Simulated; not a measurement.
HgI2 at 11 levels of theory: results, times and hardware

HgI2 has 3 atoms, and is taken here with a charge of +1 and with spin multiplicity 2. A run at the CCSD(T)/def2-SVP level (84 basis functions) took 12 s, on 4 threads of an Arm Neoverse V1, building on an earlier run.

Neighbour distances: Hg–I 2.58 Å. Single points, run with an electronic-structure code. Settings: unrestricted; no search from other starts; core potential; started from an earlier run. Each one ran with 4 threads of an Arm Neoverse V1.

Method     Basis                      Energy (hartree)  Correlation energy (hartree)  Wall time  Notes
LDA        def2-TZVP (143 functions)  −747.61587        –                             4.3 s
PBE-D4     def2-TZVP (143 functions)  −748.68092        –                             8.5 s
B97M-V     def2-TZVP (143 functions)  −748.62008        –                             54 s
r²SCAN-D4  def2-TZVP (143 functions)  −748.96040        –                             26 s
BHLYP-D4   def2-TZVP (143 functions)  −748.42845        –                             20 s
HSE06-D4   def2-TZVP (143 functions)  −748.67925        –                             17 s       also forces
PBE0-D4    def2-TZVP (143 functions)  −748.68124        –                             18 s
B2PLYP     def2-TZVP (143 functions)  −748.11972        –                             42 s       8 frozen orbitals
MP2        def2-TZVP (143 functions)  −747.01197        −1.39279                      5.5 s      8 frozen orbitals
RPA@PBE    def2-TZVP (143 functions)  −747.33484        −1.78449                      12 s       8 frozen orbitals
CCSD(T)    def2-SVP (84 functions)    −746.16503        −0.58361                      12 s       8 frozen orbitals

No ratio to PBE-D4/def2-TZVP is drawn for the higher levels, because of different settings or a start from an earlier run.

The CCSD(T)/def2-SVP run was launched with:
    dft run in.yaml --threads 4 --pin off --events-out ev --progress --plain --max-ram 3916MiB

Times are wall-clock times, each measured once on a shared host, where other jobs can slow it. The times of the program are those of a development build of December 2026. Results belong to these settings; their convergence is not shown here.
